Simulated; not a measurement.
# NiF2: results and run times by method

NiF2 has 3 atoms, and is taken here with a charge of +1 and with spin multiplicity 2. A run at the CCSD(T)/def2-TZVPP level (126 basis functions) took 37 s, on 4 threads of an Arm Neoverse V1, building on an earlier run. Every run below took under a minute.

Neighbour distances: Ni–F 1.69 Å. Single points, computed with an electronic-structure code. Settings: unrestricted. Each run used 4 threads of an Arm Neoverse V1.

| Method | Basis | Energy (hartree) | Correlation energy (hartree) | Wall time | Notes |
| --- | --- | --- | --- | --- | --- |
| PBE-D4 | def2-TZVP (107 functions) | −1707.28530 | – | 5.5 s | no search from other starts; started from an earlier run |
| r²SCAN-D4 | def2-TZVP (107 functions) | −1707.60319 | – | 10 s | no search from other starts; started from an earlier run |
| PBE0-D4 | def2-TZVP (107 functions) | −1707.24335 | – | 30 s |  |
| CCSD(T) | def2-TZVPP (126 functions) | −1706.58906 | −1.14519 | 37 s | 7 frozen orbitals; no search from other starts; started from an earlier run |

No ratio to PBE-D4/def2-TZVP is drawn for r²SCAN-D4/def2-TZVP, PBE0-D4/def2-TZVP or CCSD(T)/def2-TZVPP, because of different settings or a start from an earlier run. ⟨S²⟩ of the unrestricted determinant reaches 1.74, against 0.75 for a pure spin state. The T1 diagnostic reaches 0.100, so coupled cluster is less dependable here than usual.

The CCSD(T)/def2-TZVPP run was launched with `dft run in.yaml --threads 4 --pin off --events-out ev --progress --plain --max-ram 3916MiB`.

Each time is the wall time of a single run on a shared host, where other jobs can slow it. The program was a development build of December 2026, and later builds may differ in speed. Unless noted, its times include a search for a lower state from other starts. The results hold for the settings shown, and need not be converged.
